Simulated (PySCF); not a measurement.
# The cost of calculations on C5H11P

C5H11P (SMILES CP(C)C1CC1) has 17 atoms, and is taken here as neutral and with spin multiplicity 1. An NMR calculation at the PBE0/pcSseg-1 level (164 basis functions) took 19 s in PySCF, on 1 thread of an Arm Neoverse V2. Every run below took under a minute.

Neighbour distances: C–P 1.83 to 1.85 Å, C–C 1.49 to 1.51 Å, C–H 1.09 to 1.10 Å. NMR calculations, computed with PySCF 2.14.0 (with in-house routines). Settings: pcSseg-1 (164 functions); density fitting. Each run used 1 thread of an Arm Neoverse V2.

| Method | Mean C shielding (ppm) | Mean H shielding (ppm) | HOMO–LUMO gap (eV) | Wall time | Notes |
| --- | --- | --- | --- | --- | --- |
| KT3 | 170.4 | 30.60 | 5.80 | 25 s |  |
| PBE0 | 173.0 | 30.54 | 7.75 | 19 s | also field gradients |

No ratio is drawn from the two times, since the runs differ in settings.

Times are wall-clock times, each measured once on a shared host, where other jobs can slow it. Results belong to these settings; their convergence is not shown here.
